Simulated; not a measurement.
# What B97M-V and r²SCAN cost for C4H7FO

C4H7FO (SMILES CC1(F)CCO1) has 13 atoms, and is taken here as neutral and with spin multiplicity 3, which need not be its ground state. A run at the r²SCAN-D4/def2-SVP level (119 basis functions) needed 13 s, on 2 threads of an AMD EPYC (Zen 3). Every run below took under a minute.

Neighbour distances: C–F 1.38 Å, C–O 1.41 to 1.43 Å, C–C 1.51 to 1.53 Å, C–H 1.09 Å. Single point, computed with an electronic-structure code. Settings: def2-SVP (119 functions); unrestricted; no search from other starts. r²SCAN-D4 took 13 s on 2 threads of an AMD EPYC (Zen 3). Result: energy −330.96389 hartree.

Another geometry was used too. Neighbour distances: C–F 1.33 Å, C–O 1.35 to 1.38 Å, C–C 1.44 to 1.47 Å, C–H 1.04 to 1.05 Å. The geometry need not be a minimum. Single point with forces, run with an electronic-structure code. Settings: ANO-RCC-VTZP (278 functions); unrestricted; no search from other starts; density fitting. B97M-V took 20 s on 4 threads of an Arm Neoverse V2. Result: energy −331.69958 hartree, dipole 0.96 D.

The r²SCAN-D4/def2-SVP run was launched with `dft run input.yaml --threads 2 --pin off --max-ram 5220MiB --events-out events.jsonl --progress --plain --runs-dir runs`.

Each time is the wall time of a single run on a host shared with other jobs, which makes it rough. The program was a development build of December 2026, and later builds may differ in speed. Results belong to these settings; their convergence is not shown here.
